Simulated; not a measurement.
# Ge6 at 9 levels of theory: results, times and hardware

Ge6 has 6 atoms, and is taken here as neutral and with spin multiplicity 1. A run at the RPA@PBE/def2-TZVP level (288 basis functions) finished in 12 s, on 4 threads of an Arm Neoverse V2, building on an earlier run. Every run below took under a minute.

Neighbour distances: Ge–Ge 2.54 to 2.97 Å. Single points, computed with an electronic-structure code. Settings: no search from other starts. Each run used 4 threads of an Arm Neoverse V2.

| Method | Basis | Energy (hartree) | Correlation energy (hartree) | HOMO–LUMO gap (eV) | Dipole (D) | Wall time | Notes |
| --- | --- | --- | --- | --- | --- | --- | --- |
| PBE-D4 | def2-TZVP (288 functions) | −12460.32796 | – | 1.97 | – | 6.0 s | started from an earlier run |
| B97M-V | def2-TZVP (288 functions) | −12459.79952 | – | 2.26 | – | 22 s | started from an earlier run |
| r²SCAN-D4 | def2-TZVP (288 functions) | −12462.11229 | – | 2.17 | – | 12 s | started from an earlier run |
| HF | STO-3G (108 functions) | −12310.47171 | – | 8.20 | – | 1.4 s |  |
| BHLYP-D4 | def2-TZVP (288 functions) | −12462.03420 | – | 4.76 | – | 15 s | started from an earlier run |
| PBE0-D4 | def2-TZVP (288 functions) | −12460.61202 | – | 3.37 | 0.26 | 25 s | started from an earlier run; also forces |
| r²SCAN0-D4 | def2-TZVP (288 functions) | −12461.98677 | – | 3.48 | – | 22 s | started from an earlier run |
| MP2 | def2-TZVP (288 functions) | −12453.75092 | −1.50053 | – | – | 22 s | 54 frozen orbitals; started from an earlier run |
| RPA@PBE | def2-TZVP (288 functions) | −12454.22359 | −2.10604 | – | – | 12 s | 54 frozen orbitals; started from an earlier run |

No ratio to PBE-D4/def2-TZVP is drawn for the higher levels, because of different settings or a start from an earlier run.

The RPA@PBE/def2-TZVP run was launched with `dft run in.yaml --threads 4 --pin off --events-out ev --progress --plain --max-ram 4787MiB`.

Times are wall-clock times, each measured once on a shared host, where other jobs can slow it. The times of the program are those of a development build of December 2026. The results hold for the settings shown, and need not be converged.
